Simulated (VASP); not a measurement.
# What PBE and r²SCAN cost for Sc2Ta

The system is a crystal of composition Sc2Ta. A run at the r²SCAN level (6 atoms, 12×12×2 k mesh) took 9.5 min in VASP, with 1 MPI rank on an Intel Xeon. Every run below took under ten minutes.

Cell: 6 atoms, space group P6_3/mmc, edges of 3.131, 3.131 and 15.335 Å, angles of 90°, 90° and 120°, 21.70 Å³ per atom. Single points with forces and stress, computed with VASP 6.6.1. Settings: a 12×12×2 k mesh; no spin polarisation. Hardware for each run: 1 MPI rank on an Intel Xeon.

| Method | Basis | Gap (eV) | Pressure (GPa) | Largest force (eV/Å) | Wall time | Notes |
| --- | --- | --- | --- | --- | --- | --- |
| PBE | PAW (Sc_sv, Ta_pv), 500 eV | none | 0.0 | 0.002 | 2.6 min | also fields on a grid |
| r²SCAN | PAW (Sc_sv, Ta_pv), 550 eV | none | 0.3 | 0.010 | 9.5 min |  |

No cost ratio is given, since the runs differ in settings. The time of r²SCAN includes a first step with PBE, which took 2.6 min.

Each step of the r²SCAN run was launched with `mpirun -np 1 vasp_std > vasp.out`.

Times are wall-clock times, each measured once on a host shared with other jobs, which makes it rough. The results hold for the settings shown, and need not be converged.
